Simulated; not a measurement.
# C3H6S: results and run times by method

C3H6S (SMILES CC(C)=S) has 10 atoms, and is taken here as neutral and with spin multiplicity 3, which need not be its ground state. A run at the PBE0/def2-TZVPD level (211 basis functions) needed 11 s, on 1 thread of an AMD EPYC 9R14 (Zen 4). Every run below took under a minute.

Neighbour distances: C–S 1.63 Å, C–C 1.50 Å, C–H 1.10 Å. Single point, run with an electronic-structure code. Settings: def2-TZVPD (211 functions); unrestricted. PBE0 took 11 s on 1 thread of an AMD EPYC 9R14 (Zen 4). Result: energy −515.80105 hartree.

Another geometry was used too. Neighbour distances: C–S 1.62 Å, C–C 1.49 Å, C–H 1.09 Å. Single point, run with an electronic-structure code. Settings: def2-SVP (90 functions); unrestricted; no search from other starts. r²SCAN-D4 took 3.3 s on 1 thread of an AMD EPYC 9R14 (Zen 4). Result: energy −515.71787 hartree.

The PBE0/def2-TZVPD run was launched with `dft run input.yaml --threads 1 --pin off --max-ram 2610MiB --events-out events.jsonl --progress --plain --runs-dir runs`.

Times are wall-clock times, each measured once on a host shared with other jobs, which makes it rough. The times of the program are those of a development build of December 2026. Unless noted, its times include a search for a lower state from other starts. Results belong to these settings; their convergence is not shown here.
